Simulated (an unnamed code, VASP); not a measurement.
Timings for AuIn2: PBE and r²SCAN

The system is a crystal of composition AuIn2. A relaxation of cell and atoms at the r²SCAN level (3 atoms, 6×6×4 k mesh) needed 51 s in the unnamed code, on 1 thread of an Arm Neoverse V1.

Starting cell: 3 atoms, space group P4/mmm, edges of 3.038, 3.038 and 6.178 Å, angles of 90°, 19.01 Å³ per atom. Relaxation of cell and atoms, computed with the unnamed code. Settings: plane waves to 500 eV with PAW; a 6×6×4 k mesh; no spin polarisation. r²SCAN took 51 s on 1 thread of an Arm Neoverse V1. Result: relaxed volume 23.56 Å³/atom, no gap.

Starting cell: 3 atoms, space group P4/mmm, edges of 5.440, 5.440 and 3.235 Å, angles of 90°, 31.91 Å³ per atom. Relaxation of cell and atoms, computed with VASP 6.6.1. Settings: plane waves to 500 eV with PAW (Au, In_d); a 4×4×6 k mesh; no spin polarisation; PBE. Result: relaxed volume 30.78 Å³/atom, no gap.

The r²SCAN run was launched with:
    dft run input.yaml --threads 1 --pin off --max-ram 2560MiB --backend cpu --events-out ev --progress --plain --runs-dir out

Times are wall-clock times, each measured once on a host shared with other jobs, which makes it rough. The unnamed code was a development build of December 2026, and later builds may differ in speed. The results hold for the settings shown, and need not be converged.
